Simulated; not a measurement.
What HF and r²SCAN cost for GaAlBSiH3

GaAlBSiH3 has 7 atoms, and is taken here as neutral and with spin multiplicity 1. A run at the r²SCAN-D4/def2-SVP level (97 basis functions) took 2.8 s, on 1 thread of an Arm Neoverse V2. Every run below took under ten seconds.

Neighbour distances include: Ga–Si 2.62 Å, Al–Si 2.75 Å, B–Si 1.87 Å, Al–B 1.99 Å. No bond of normal length joins GaAlBSiH2 and H, which come within 1.99 Å. Single points, computed with an electronic-structure code. Each one ran with 1 thread of an Arm Neoverse V2.

Method     Basis                    Energy (hartree)  Wall time  Notes
r²SCAN-D4  def2-SVP (97 functions)  −2482.82196       2.8 s      no search from other starts
HF         STO-3G (44 functions)    −2451.34370       1.6 s

No ratio is drawn from the two times, since the runs differ in settings.

The r²SCAN-D4/def2-SVP run was launched with:
    dft run input.yaml --threads 1 --pin off --max-ram 2610MiB --events-out events.jsonl --progress --plain --runs-dir runs

Times are wall-clock times, each measured once on a host shared with other jobs, which makes it rough. The times of the program are those of a development build of December 2026. Unless noted, its times include a search for a lower state from other starts. Results belong to these settings; their convergence is not shown here.
